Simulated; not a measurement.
How long does r²SCAN take for LiAgF3?

The system is a crystal of composition LiAgF3. A run at the r²SCAN level (10 atoms, 4×4×8 k mesh) needed 1.7 min, on 2 threads of an Arm Neoverse V1. Every run below took under five minutes.

Cell: 10 atoms, space group Cmmm, edges of 6.537, 6.537 and 3.203 Å, angles of 90°, 90° and 106°, 13.16 Å³ per atom. Single points with forces, stress and populations, run with an electronic-structure code. Settings: spin-polarised.

Method  Basis        k mesh  Gap (eV)  Pressure (GPa)  Largest force (eV/Å)  Net moment (μB)  Wall time  Hardware                    Notes
PBE     PAW, 420 eV  4×4×6   none      −0.8            0.194                 1.63             69 s       1 thread, Arm Neoverse V1
r²SCAN  PAW, 500 eV  4×4×8   none      −4.7            0.496                 0.00             1.7 min    2 threads, Arm Neoverse V1  also Bader charges and fields on a grid

No cost ratio is given, since the runs differ in hardware and settings.

The r²SCAN run was launched with:
    dft run input.yaml --threads 2 --pin off --max-ram 4096MiB --backend cpu --events-out ev --progress --plain --runs-dir out

Each time is the wall time of a single run on a host shared with other jobs, which makes it rough. The program was a development build of December 2026, and later builds may differ in speed. With spin, its times can include a search for a lower state. Results belong to these settings; their convergence is not shown here.
